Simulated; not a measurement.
What PBE and RPA@PBE cost for Li19

Li19 has 19 atoms, and is taken here with a charge of −1 and with spin multiplicity 1. A run at the RPA@PBE/def2-TZVPD level (323 basis functions) needed 39 s, on 4 threads of an Arm Neoverse V1, building on an earlier run. Every run below took under five minutes.

Neighbour distances: Li–Li 2.61 to 3.19 Å. Single points, run with an electronic-structure code. Settings: def2-TZVPD (323 functions); no search from other starts; started from an earlier run. Each run used 4 threads of an Arm Neoverse V1.

Method     Energy (hartree)  Correlation energy (hartree)  HOMO–LUMO gap (eV)  Wall time  Notes
PBE        −142.61635        –                             0.47                13 s       also forces
r²SCAN     −142.92407        –                             0.56                22 s
CAM-B3LYP  −142.65739        –                             2.26                28 s
PBE0       −142.68003        –                             1.17                19 s
ωB97M-V    −142.77552        –                             3.01                78 s
MP2        −142.52458        −1.00044                      –                   23 s       no frozen orbitals
RPA@PBE    −143.41702        −1.94847                      –                   39 s       no frozen orbitals

No ratio to PBE is drawn for the higher levels, since the runs differ in settings.

The RPA@PBE run was launched with:
    dft run in.yaml --threads 4 --pin off --events-out ev --progress --plain --max-ram 4787MiB

Each time is the wall time of a single run on a host shared with other jobs, which makes it rough. The times of the program are those of a development build of December 2026. The results hold for the settings shown, and need not be converged.
